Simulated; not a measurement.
What PBEsol and r²SCAN cost for Zn3Ga5N5O3

The system is a periodic cell of composition Zn3Ga5N5O3. A run at the r²SCAN level (96 atoms, 1×1×1 shifted k mesh) finished in 4.6 s, on one NVIDIA GB200 GPU and 8 threads of an Arm Neoverse V2.

Cell: 96 atoms, space group P1, edges of 9.651, 11.150 and 10.454 Å, angles of 90°, 11.72 Å³ per atom. Single point with forces, populations and analysis of states, run with an electronic-structure code. Settings: plane waves to 500 eV with PAW; a 1×1×1 shifted k mesh; no spin polarisation; symmetry off. r²SCAN took 4.6 s on one NVIDIA GB200 GPU and 8 threads of an Arm Neoverse V2. Result: gap 0.76 eV, largest force 0.235 eV/Å.

Starting cell: 96 atoms, space group P1, edges of 9.602, 11.087 and 10.393 Å, angles of 90°, 11.53 Å³ per atom. Relaxation of the atoms and part of the cell, computed with an electronic-structure code. Further output: populations. Settings: plane waves to 420 eV with PAW; a 1×1×1 shifted k mesh; no spin polarisation; symmetry off. PBEsol took 10 s on one NVIDIA GB200 GPU and 8 threads of an Arm Neoverse V2. Result: relaxed volume 11.72 Å³/atom, gap 0.57 eV.

The r²SCAN run was launched with:
    dft run in.yaml --threads 8 --pin off --max-ram 118750MiB --runs-dir r --events-out ev --progress --plain --backend cuda --devices 0, --max-vram 170GiB

Each time is the wall time of a single run on a shared host, where other jobs can slow it. Other jobs may have used the GPU too. The program was a development build of December 2026, and later builds may differ in speed. Gaps are read on the k mesh, which can miss the band edges. The results hold for the settings shown, and need not be converged.
